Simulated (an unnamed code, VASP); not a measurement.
# What r²SCAN cost for HgPbH6

The system is a crystal of composition HgPbH6. A relaxation of cell and atoms at the r²SCAN+rVV10 level (8 atoms, 4×4×4 k mesh) finished in 18 min in VASP, with 1 MPI rank on an Intel Xeon.

Starting cell: 8 atoms, space group Pm-3, edges of 5.717 Å, angles of 90°, 23.36 Å³ per atom. Relaxation of cell and atoms, run with VASP 6.6.1. Settings: plane waves to 550 eV with PAW (H, Hg, Pb_d); a 4×4×4 k mesh; no spin polarisation. r²SCAN+rVV10 took 18 min with 1 MPI rank on an Intel Xeon. Result: relaxed volume 23.30 Å³/atom, no gap.

The time of r²SCAN+rVV10 includes a first relaxation with PBE, which took 3.6 min.

Starting cell: 8 atoms, space group P1, edges of 5.869, 5.702 and 5.743 Å, angles of 90°, 89° and 90.2°, 24.02 Å³ per atom. Relaxation of cell and atoms, computed with the unnamed code. Settings: plane waves to 420 eV with PAW; a 4×4×4 k mesh; no spin polarisation; PBEsol. Result: relaxed volume 13.58 Å³/atom, no gap.

Each step of the r²SCAN+rVV10 run was launched with `mpirun -np 1 vasp_std > vasp.out`.

Times are wall-clock times, each measured once on a host shared with other jobs, which makes it rough. The results hold for the settings shown, and need not be converged.
